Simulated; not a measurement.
# C3H2ClN2: results and run times by method

C3H2ClN2 (SMILES Clc1ncc[n-]1) has 8 atoms, and is taken here with a charge of −1 and with spin multiplicity 1. A run at the CCSD(T)/def2-SVPD level (143 basis functions) finished in 19 s, on 4 threads of an Arm Neoverse V1. Every run below took under a minute.

Neighbour distances: C–Cl 1.78 Å, C–N 1.33 to 1.37 Å, C–C 1.39 Å, C–H 1.09 Å. Single points, run with an electronic-structure code. Each run used 4 threads of an Arm Neoverse V1.

| Method | Basis | Energy (hartree) | Correlation energy (hartree) | Wall time | Notes |
| --- | --- | --- | --- | --- | --- |
| MP2 | def2-TZVPPD (270 functions) | −684.34841 | −1.08268 | 5.1 s | 10 frozen orbitals |
| CCSD(T) | def2-SVPD (143 functions) | −683.83596 | −0.96535 | 19 s | 10 frozen orbitals |

No ratio is drawn from the two times, since the runs differ in settings.

Another geometry was used too. Neighbour distances: C–Cl 1.72 Å, C–N 1.32 to 1.36 Å, C–C 1.37 Å, C–H 1.08 Å. Single point, computed with an electronic-structure code. Settings: def2-SVPD (143 functions); no search from other starts. r²SCAN-D4 took 1.5 s on 4 threads of an Arm Neoverse V1. Result: energy −684.81992 hartree.

The CCSD(T)/def2-SVPD run was launched with `dft run input.yaml --threads 4 --pin off --max-ram 7830MiB --events-out events.jsonl --progress --plain --runs-dir runs`.

Times are wall-clock times, each measured once on a host shared with other jobs, which makes it rough. The times of the program are those of a development build of December 2026. Unless noted, its times include a search for a lower state from other starts. Results belong to these settings; their convergence is not shown here.
